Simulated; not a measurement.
# CH8BNSi2 at 8 levels of theory: results, times and hardware

CH8BNSi2 (SMILES C[SiH2]B1N[SiH2]1) has 13 atoms, and is taken here as neutral and with spin multiplicity 1. A run at the CCSD(T)/def2-TZVPP level (289 basis functions) finished in 3.6 min, on 4 threads of an Arm Neoverse V1. Every run below took under five minutes.

Neighbour distances include: Si–N 1.75 Å, Si–C 1.88 Å, B–Si 1.94 to 2.00 Å, B–N 1.38 Å. Single points, computed with an electronic-structure code. Each run used 4 threads of an Arm Neoverse V1.

| Method | Basis | Energy (hartree) | Correlation energy (hartree) | HOMO–LUMO gap (eV) | Dipole (D) | Wall time | Notes |
| --- | --- | --- | --- | --- | --- | --- | --- |
| PBE-D4 | def2-TZVPP (289 functions) | −701.11550 | – | 3.95 | 1.93 | 3.2 s | also forces |
| r²SCAN-D4 | def2-TZVPP (289 functions) | −701.45271 | – | 4.34 | 1.93 | 6.5 s | also forces |
| B3LYP-D4 | def2-TZVPP (289 functions) | −701.64757 | – | 5.58 | 1.78 | 6.5 s | also forces |
| PBE0-D4 | def2-TZVPP (289 functions) | −701.19032 | – | 5.93 | – | 4.0 s |  |
| ωB97X-V | def2-TZVPP (289 functions) | −701.45177 | – | 10.33 | – | 11 s |  |
| B2PLYP | def2-TZVPP (289 functions) | −701.22303 | – | – | – | 7.5 s | 13 frozen orbitals |
| MP2 | def2-QZVPP (551 functions) | −700.39505 | −0.77643 | – | – | 39 s | 13 frozen orbitals |
| CCSD(T) | def2-TZVPP (289 functions) | −700.41460 | −0.81953 | – | – | 3.6 min | 13 frozen orbitals |

With matching settings and hardware, r²SCAN-D4/def2-TZVPP took about 2.1 times as long as PBE-D4/def2-TZVPP, and B3LYP-D4/def2-TZVPP about 2.1 times. No ratio to PBE-D4/def2-TZVPP is drawn for the other higher levels, since the runs differ in settings.

The CCSD(T)/def2-TZVPP run was launched with `dft run in.yaml --threads 4 --pin off --events-out ev --progress --plain --max-ram 10444MiB`.

Times are wall-clock times, each measured once on a shared host, where other jobs can slow it. The times of the program are those of a development build of December 2026. Unless noted, its times include a search for a lower state from other starts. Results belong to these settings; their convergence is not shown here.
